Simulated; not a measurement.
# C12H8N2Ru: results and run times by method

C12H8N2Ru has 23 atoms, and is taken here as neutral and with spin multiplicity 1. A run at the MP2/def2-SVP level (267 basis functions) took 15 s, on 4 threads of an Arm Neoverse V1, building on an earlier run. Every run below took under a minute.

Neighbour distances: Ru–C 2.17 to 2.19 Å, C–N 1.17 Å, C–C 1.43 to 1.45 Å, C–H 1.10 Å. Single points, computed with an electronic-structure code. Each run used 4 threads of an Arm Neoverse V1.

| Method | Basis | Energy (hartree) | Correlation energy (hartree) | HOMO–LUMO gap (eV) | Dipole (D) | Wall time | Notes |
| --- | --- | --- | --- | --- | --- | --- | --- |
| PBE-D4 | def2-SVP (267 functions) | −665.46913 | – | 3.50 | – | 8.0 s | no search from other starts; core potential; started from an earlier run |
| r²SCAN-D3(BJ)-ATM | def2-SVP (267 functions) | −665.82401 | – | – | 0.53 | 8.0 s | core potential; also forces |
| HF | STO-3G (105 functions) | −4958.69862 | – | 12.75 | – | 2.3 s | no search from other starts |
| PBE0-D4 | def2-SVP (267 functions) | −665.44960 | – | 5.88 | – | 15 s | no search from other starts; core potential; started from an earlier run |
| MP2 | def2-SVP (267 functions) | −663.99063 | −2.37862 | – | – | 15 s | 14 frozen orbitals; no search from other starts; core potential; started from an earlier run |

No ratio to PBE-D4/def2-SVP is drawn for r²SCAN-D3(BJ)-ATM/def2-SVP, PBE0-D4/def2-SVP or MP2/def2-SVP, because of different settings or a start from an earlier run.

The MP2/def2-SVP run was launched with `dft run in.yaml --threads 4 --pin off --events-out ev --progress --plain --max-ram 6963MiB`.

Times are wall-clock times, each measured once on a shared host, where other jobs can slow it. The times of the program are those of a development build of December 2026. Unless noted, its times include a search for a lower state from other starts. Results belong to these settings; their convergence is not shown here.
